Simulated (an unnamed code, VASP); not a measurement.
# What HSE06 cost for Si18PN23

The system is a supercell of composition Si18PN23. A relaxation of the atoms at the HSE06 level (42 atoms, 1×1×1 shifted k mesh) finished in 9.0 s in the unnamed code, on one NVIDIA GB200 GPU and 8 threads of an Arm Neoverse V2.

Starting cell: 42 atoms, edges of 7.625, 7.625 and 8.731 Å, angles of 90°, 90° and 120°, 10.47 Å³ per atom. Relaxation of the atoms, computed with the unnamed code. Further output: populations and analysis of states. Settings: plane waves to 420 eV with PAW; a 1×1×1 shifted k mesh; no spin polarisation; symmetry off. HSE06 took 9.0 s on one NVIDIA GB200 GPU and 8 threads of an Arm Neoverse V2. Result: gap 5.24 eV.

Another structure of this composition, at the start: 42 atoms, edges of 7.604, 7.604 and 8.719 Å, angles of 90°, 90° and 120°, 10.40 Å³ per atom. Relaxation of the atoms, run with VASP 6.6.1. Settings: plane waves to 520 eV with PAW (N, P, Si); a 3×3×2 k mesh; no spin polarisation. PBE result: gap 2.45 eV.

The HSE06 run was launched with `dft run in.yaml --threads 8 --pin off --max-ram 118750MiB --runs-dir r --events-out ev --progress --plain --backend cuda --devices 0, --max-vram 170GiB`.

Each time is the wall time of a single run on a shared host, where other jobs can slow it. Other jobs may have used the GPU too. The times of the unnamed code are those of a development build of December 2026. Gaps lie between the cell's highest filled and lowest empty level on the k mesh. The 1×1×1 mesh is coarse, and a denser one would cost more. The results hold for the settings shown, and need not be converged.
